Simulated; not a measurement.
# How long does CCSD(T) take for CH3GeSi?

CH3GeSi (SMILES [SiH2+][CH]=[Ge]) has 6 atoms, and is taken here with a charge of +1 and with spin multiplicity 1. A run at the CCSD(T)/def2-TZVPP level (163 basis functions) finished in 28 s, on 2 threads of an Arm Neoverse V2.

Neighbour distances: Ge–C 1.86 Å, Si–C 1.75 Å, Si–H 1.48 Å, C–H 1.10 Å. Single points, run with an electronic-structure code. Each one ran with 2 threads of an Arm Neoverse V2.

| Method | Basis | Energy (hartree) | Correlation energy (hartree) | HOMO–LUMO gap (eV) | Wall time | Notes |
| --- | --- | --- | --- | --- | --- | --- |
| PBE0 | def2-TZVPD (161 functions) | −2405.65826 | – | 4.68 | 3.6 s | also forces |
| CCSD(T) | def2-TZVPP (163 functions) | −2404.15734 | −0.52168 | – | 28 s | 15 frozen orbitals |

No cost ratio is given, since the runs differ in settings.

Another geometry was used too. Neighbour distances: Ge–C 1.87 Å, Si–C 1.82 Å, Si–H 1.46 Å, C–H 1.10 Å. Single point, computed with an electronic-structure code. Settings: def2-SVP (79 functions); no search from other starts. r²SCAN-D4 took 1.2 s on 2 threads of an Arm Neoverse V2. Result: energy −2405.62315 hartree.

The CCSD(T)/def2-TZVPP run was launched with `dft run input.yaml --threads 2 --pin off --max-ram 4350MiB --events-out events.jsonl --progress --plain --runs-dir runs`.

Each time is the wall time of a single run on a host shared with other jobs, which makes it rough. The program was a development build of December 2026, and later builds may differ in speed. Unless noted, its times include a search for a lower state from other starts. The results hold for the settings shown, and need not be converged.
